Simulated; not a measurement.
# ZnSi2H6O2: results and run times by method

ZnSi2H6O2 has 11 atoms, and is taken here with a charge of +1 and with spin multiplicity 2. A run at the CCSD(T)/def2-TZVPP level (294 basis functions) finished in 75 s, on one NVIDIA H100 GPU and 2 threads of an AMD EPYC 7R13 (Zen 3). Every run below took under five minutes.

Neighbour distances: Zn–O 1.75 Å, Si–O 1.63 Å, Si–H 1.49 Å. Single points, run with an electronic-structure code. Settings: unrestricted. Hardware for each run: one NVIDIA H100 GPU and 2 threads of an AMD EPYC 7R13 (Zen 3).

| Method | Basis | Energy (hartree) | Correlation energy (hartree) | Wall time | Notes |
| --- | --- | --- | --- | --- | --- |
| PBE-D4 | def2-TZVPP (294 functions) | −2511.55304 | – | 19 s |  |
| r²SCAN-D4 | def2-TZVPP (294 functions) | −2512.14292 | – | 28 s |  |
| B3LYP-D4 | def2-TZVPP (294 functions) | −2512.38186 | – | 28 s |  |
| PBE0-D4 | def2-TZVPP (294 functions) | −2511.60928 | – | 26 s |  |
| ωB97M-V | def2-TZVPP (294 functions) | −2512.04904 | – | 49 s |  |
| B2PLYP | def2-TZVPP (294 functions) | −2511.64499 | – | 43 s | 21 frozen orbitals |
| MP2 | def2-QZVPP (534 functions) | −2510.07167 | −1.24970 | 37 s | 21 frozen orbitals |
| CCSD(T) | def2-TZVPP (294 functions) | −2509.96854 | −1.21795 | 75 s | 21 frozen orbitals |

No ratio to PBE-D4/def2-TZVPP is drawn for the higher levels, because of different settings or searches for a lower state. The T1 diagnostic reaches 0.049, so coupled cluster is less dependable here than usual.

The CCSD(T)/def2-TZVPP run was launched with `dft run in.yaml --threads 2 --pin off --events-out ev --progress --plain --max-ram 32768MiB --backend cuda --devices 0, --max-vram 18GiB`.

Times are wall-clock times, each measured once on a host shared with other jobs, which makes it rough. Other jobs may have used the GPU too. The program was a development build of December 2026, and later builds may differ in speed. Unless noted, its times include a search for a lower state from other starts. Results belong to these settings; their convergence is not shown here.
